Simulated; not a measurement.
# How long does PBE0 take for B2SiH5OCl?

B2SiH5OCl (SMILES BOB([SiH3])Cl) has 10 atoms, and is taken here as neutral and with spin multiplicity 3, which need not be its ground state. A run at the PBE0/def2-TZVPD level (248 basis functions) took 14 s, on 2 threads of an Intel Xeon 6975P-C (Granite Rapids). Every run below took under a minute.

Neighbour distances include: B–Cl 1.78 Å, B–Si 2.03 Å, B–O 1.33 to 1.34 Å, Si–H 1.50 Å. Single point, computed with an electronic-structure code. Settings: def2-TZVPD (248 functions); unrestricted. PBE0 took 14 s on 2 threads of an Intel Xeon 6975P-C (Granite Rapids). Result: energy −877.19089 hartree.

Another geometry was used too. Neighbour distances include: B–Cl 1.78 Å, B–Si 1.99 Å, B–O 1.30 Å, Si–H 1.47 Å. Single point, run with an electronic-structure code. Settings: def2-SVP (103 functions); unrestricted; no search from other starts. r²SCAN-D4 took 2.8 s on 2 threads of an Intel Xeon 6975P-C (Granite Rapids). Result: energy −877.08212 hartree.

The PBE0/def2-TZVPD run was launched with `dft run input.yaml --threads 2 --pin off --max-ram 4350MiB --events-out events.jsonl --progress --plain --runs-dir runs`.

Each time is the wall time of a single run on a shared host, where other jobs can slow it. The times of the program are those of a development build of December 2026. Unless noted, its times include a search for a lower state from other starts. The results hold for the settings shown, and need not be converged.
